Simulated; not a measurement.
BSb2 at 11 levels of theory: results, times and hardware

BSb2 has 3 atoms, and is taken here with a charge of −1 and with spin multiplicity 5, which need not be its ground state. A run at the CCSD(T)/def2-TZVPPD level (149 basis functions) took 19 s, on 4 threads of an Arm Neoverse V2, building on an earlier run. Every run below took under a minute.

Neighbour distances: B–Sb 2.22 Å. Single points, computed with an electronic-structure code. Settings: unrestricted; no search from other starts. Each one ran with 4 threads of an Arm Neoverse V2.

Method     Basis                        Energy (hartree)  Correlation energy (hartree)  Wall time  Notes
LDA        def2-TZVPD (149 functions)   −504.30102        –                             1.6 s      core potential; started from an earlier run
PBE-D4     def2-TZVPD (149 functions)   −505.27364        –                             3.2 s      core potential; started from an earlier run
B97M-V     def2-TZVPD (149 functions)   −505.31005        –                             16 s       core potential; started from an earlier run
r²SCAN-D4  def2-TZVPD (149 functions)   −505.49394        –                             8.0 s      core potential; started from an earlier run
HF         STO-3G (59 functions)        −12526.87700      –                             1.0 s
BHLYP-D4   def2-TZVPD (149 functions)   −505.17462        –                             5.0 s      core potential; started from an earlier run
PBE0-D4    def2-TZVPD (149 functions)   −505.29750        –                             4.6 s      core potential; started from an earlier run
ωB97M-V    def2-TZVPD (149 functions)   −505.21815        –                             19 s       core potential; started from an earlier run
MP2        def2-TZVPD (149 functions)   −503.90228        −0.71037                      1.8 s      9 frozen orbitals; core potential; started from an earlier run
RPA@PBE    def2-TZVPD (149 functions)   −504.17430        −1.02839                      3.5 s      9 frozen orbitals; core potential; started from an earlier run
CCSD(T)    def2-TZVPPD (149 functions)  −503.92884        −0.73692                      19 s       9 frozen orbitals; core potential; started from an earlier run

No ratio to PBE-D4/def2-TZVPD is drawn for the higher levels, because of different settings or a start from an earlier run. The highest filled level lies above zero in at least one run, where the extra charge is then held only by the finite basis. ⟨S²⟩ of the unrestricted determinant reaches 6.29, against 6.00 for a pure spin state.

The CCSD(T)/def2-TZVPPD run was launched with:
    dft run in.yaml --threads 4 --pin off --events-out ev --progress --plain --max-ram 3916MiB

Each time is the wall time of a single run on a shared host, where other jobs can slow it. The times of the program are those of a development build of December 2026. The results hold for the settings shown, and need not be converged.
